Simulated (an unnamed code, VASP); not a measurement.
Pb6Te2Se4: results and run times by method

The system is an interface cell of composition Pb6Te2Se4. A run at the HSE06 level (12 atoms, 4×4×1 k mesh) needed 2.5 min in the unnamed code, on 7 threads of an Arm Neoverse V2.

Cell: 12 atoms, edges of 4.554, 4.554 and 18.333 Å, angles of 90°. Single point with forces, populations and analysis of states, computed with the unnamed code. Settings: plane waves to 420 eV with PAW; a 4×4×1 k mesh; no spin polarisation. HSE06 took 2.5 min on 7 threads of an Arm Neoverse V2. Result: gap 1.34 eV, largest force 0.020 eV/Å.

The cell is the same as above. Single point with forces and stress, run with VASP 6.6.1. Settings: plane waves to 400 eV with PAW (Pb_d, Se, Te); a 6×6×1 k mesh; no spin polarisation. PBEsol result: gap 0.86 eV, largest force 0.009 eV/Å.

The HSE06 run was launched with:
    dft run in.yaml --threads 7 --pin off --max-ram 13300MiB --runs-dir r --events-out ev --progress --plain

Each time is the wall time of a single run on a shared host, where other jobs can slow it. The unnamed code was a development build of December 2026, and later builds may differ in speed. Gaps lie between the cell's highest filled and lowest empty level on the k mesh. The results hold for the settings shown, and need not be converged.
